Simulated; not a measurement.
# Timings for Pd2O2: PBE, MP2 and more

Pd2O2 has 4 atoms, and is taken here as neutral and with spin multiplicity 1. A run at the MP2/def2-TZVP level (142 basis functions) finished in 4.5 s, on 4 threads of an Intel Xeon 6975P-C (Granite Rapids), building on an earlier run. Every run below took under ten seconds.

Neighbour distances: Pd–Pd 2.34 Å, Pd–O 1.95 Å. Single points, computed with an electronic-structure code. Settings: def2-TZVP (142 functions); no search from other starts; core potential; started from an earlier run. Each one ran with 4 threads of an Intel Xeon 6975P-C (Granite Rapids).

| Method | Energy (hartree) | Correlation energy (hartree) | HOMO–LUMO gap (eV) | Wall time | Notes |
| --- | --- | --- | --- | --- | --- |
| PBE-D4 | −406.12903 | – | – | 2.2 s | also forces |
| B97M-V | −406.13611 | – | 0.21 | 2.7 s |  |
| r²SCAN-D4 | −406.23657 | – | – | 1.8 s |  |
| CAM-B3LYP-D4 | −406.04020 | – | 4.64 | 2.9 s |  |
| LC-ωPBE | −406.08747 | – | 7.03 | 3.0 s |  |
| PBE0-D4 | −405.99844 | – | 2.20 | 1.6 s |  |
| B2PLYP | −405.82655 | – | – | 4.2 s | 2 frozen orbitals |
| MP2 | −405.14407 | −1.54107 | – | 4.5 s | 2 frozen orbitals |

No ratio to PBE-D4 is drawn for the higher levels, since the runs differ in settings.

The MP2 run was launched with `dft run in.yaml --threads 4 --pin off --events-out ev --progress --plain --max-ram 3916MiB`.

Each time is the wall time of a single run on a shared host, where other jobs can slow it. The times of the program are those of a development build of December 2026. Results belong to these settings; their convergence is not shown here.
